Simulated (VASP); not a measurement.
# How long does r²SCAN take for Na3In?

The system is a crystal of composition Na3In. A relaxation of cell and atoms at the r²SCAN-D4 level (4 atoms, 5×5×5 k mesh) needed 13 min in VASP, with 1 MPI rank on an Intel Xeon Platinum 8259CL (Cascade Lake).

Starting cell: 4 atoms, space group Fm-3m, edges of 5.502 Å, angles of 60°, 29.44 Å³ per atom. Relaxations of cell and atoms, run with VASP 6.6.1. Settings: a 5×5×5 k mesh; no spin polarisation.
- LDA (plane waves to 500 eV with PAW (In_d, Na_pv)): 82 s with 1 MPI rank on an Intel Xeon Platinum 8481C (Sapphire Rapids); relaxed volume 26.89 Å³/atom, no gap
- PBEsol (plane waves to 600 eV with PAW (In_d, Na_pv)): 2.7 min with 1 MPI rank on an Intel Xeon Platinum 8259CL (Cascade Lake); relaxed volume 28.92 Å³/atom, no gap
- r²SCAN-D4 (plane waves to 600 eV with PAW (In_d, Na_pv)): 13 min with 1 MPI rank on an Intel Xeon Platinum 8259CL (Cascade Lake); relaxed volume 28.88 Å³/atom, no gap

No ratio to LDA is drawn for r²SCAN-D4, since the runs differ in hardware and settings. The time of r²SCAN-D4 includes a first step with PBE, which took 56 s.

Each step of the r²SCAN-D4 run was launched with `mpirun -np 1 vasp_std > vasp.out`.

Times are wall-clock times, each measured once on a shared host, where other jobs can slow it. Results belong to these settings; their convergence is not shown here.
